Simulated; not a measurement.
# C2H4CuI: results and run times by method

C2H4CuI has 8 atoms, and is taken here as neutral and with spin multiplicity 1. A run at the CCSD(T)/def2-TZVP level (181 basis functions) finished in 97 s, on 4 threads of an Arm Neoverse V1, building on an earlier run. Every run below took under five minutes.

Neighbour distances: Cu–I 2.41 Å, Cu–C 2.04 Å, C–C 1.39 Å, C–H 1.10 Å. Single points, run with an electronic-structure code. Settings: def2-TZVP (181 functions); no search from other starts; core potential; started from an earlier run. Each run used 4 threads of an Arm Neoverse V1.

| Method | Energy (hartree) | Correlation energy (hartree) | HOMO–LUMO gap (eV) | Wall time | Notes |
| --- | --- | --- | --- | --- | --- |
| LDA | −2013.02613 | – | 2.42 | 1.4 s |  |
| revPBE-D4 | −2016.87895 | – | 2.50 | 2.3 s |  |
| r²SCAN-D4 | −2017.00126 | – | 2.81 | 5.5 s |  |
| HF | −2013.72662 | – | 9.90 | 3.3 s |  |
| B3LYP-D4 | −2017.09764 | – | 3.89 | 3.4 s |  |
| HSE06-D4 | −2016.60277 | – | 3.55 | 3.6 s |  |
| PBE0-D4 | −2016.61246 | – | 4.32 | 3.6 s |  |
| B2PLYP | −2016.39422 | – | – | 6.0 s | 15 frozen orbitals |
| RPA@PBE | −2015.36708 | −1.71909 | – | 5.5 s | 15 frozen orbitals |
| CCSD(T) | −2014.98165 | −1.25501 | – | 97 s | 15 frozen orbitals |

No ratio to LDA is drawn for the higher levels, because of a start from an earlier run.

The CCSD(T) run was launched with `dft run in.yaml --threads 4 --pin off --events-out ev --progress --plain --max-ram 3916MiB`.

Each time is the wall time of a single run on a host shared with other jobs, which makes it rough. The times of the program are those of a development build of December 2026. Results belong to these settings; their convergence is not shown here.
